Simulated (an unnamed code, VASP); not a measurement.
# MgGeSb2: results and run times by method

The system is a crystal of composition MgGeSb2. A run at the HSE06 level (4 atoms, 6×6×2 k mesh) finished in 78 min in VASP, with 1 MPI rank on an AMD EPYC (Zen 5).

Cell: 4 atoms, space group P3m1, edges of 4.454, 4.454 and 7.430 Å, angles of 90°, 90° and 120°, 31.92 Å³ per atom. Single points with forces and stress, run with VASP 6.6.1. Settings: a 6×6×2 k mesh; no spin polarisation.

| Method | Basis | Gap (eV) | Pressure (GPa) | Largest force (eV/Å) | Wall time | Hardware | Notes |
| --- | --- | --- | --- | --- | --- | --- | --- |
| PBE | PAW (Ge_d, Mg, Sb), 600 eV | none | 1.2 | 0.185 | 52 s | 1 MPI rank, Intel Xeon | also fields on a grid |
| r²SCAN | PAW (Ge_d, Mg, Sb), 660 eV | none | 0.0 | 0.089 | 2.8 min | 1 MPI rank, AMD EPYC (Zen 5) |  |
| HSE06 | PAW (Ge_d, Mg, Sb), 520 eV | none | −0.6 | 0.162 | 78 min | 1 MPI rank, AMD EPYC (Zen 5) |  |
| PBE0 | PAW (Ge_d, Mg, Sb), 520 eV | none | −0.7 | 0.175 | 73 min | 1 MPI rank, Intel Xeon | also fields on a grid |

No ratio to PBE is drawn for r²SCAN, HSE06 or PBE0, since the runs differ in hardware or settings. The times of r²SCAN, HSE06 and PBE0 include a first step with PBE, which took 64 s, 40 s and 44 s.

Starting cell: 4 atoms, space group P3m1, edges of 4.498, 4.498 and 7.496 Å, angles of 90°, 90° and 120°, 32.83 Å³ per atom. Relaxations of cell and atoms, computed with the unnamed code. Settings: a 6×6×4 k mesh; no spin polarisation. Hardware for each run: 2 threads of an Intel Xeon at 2.5 GHz (Skylake/Cascade Lake).

| Method | Basis | Relaxed volume (Å³/atom) | Gap (eV) |
| --- | --- | --- | --- |
| PBEsol | PAW, 420 eV | 31.39 | none |
| r²SCAN | PAW, 500 eV | 31.92 | none |

Each step of the HSE06 run was launched with `mpirun -np 1 vasp_std > vasp.out`.

Times are wall-clock times, each measured once on a shared host, where other jobs can slow it. The unnamed code was a development build of December 2026. Results belong to these settings; their convergence is not shown here.
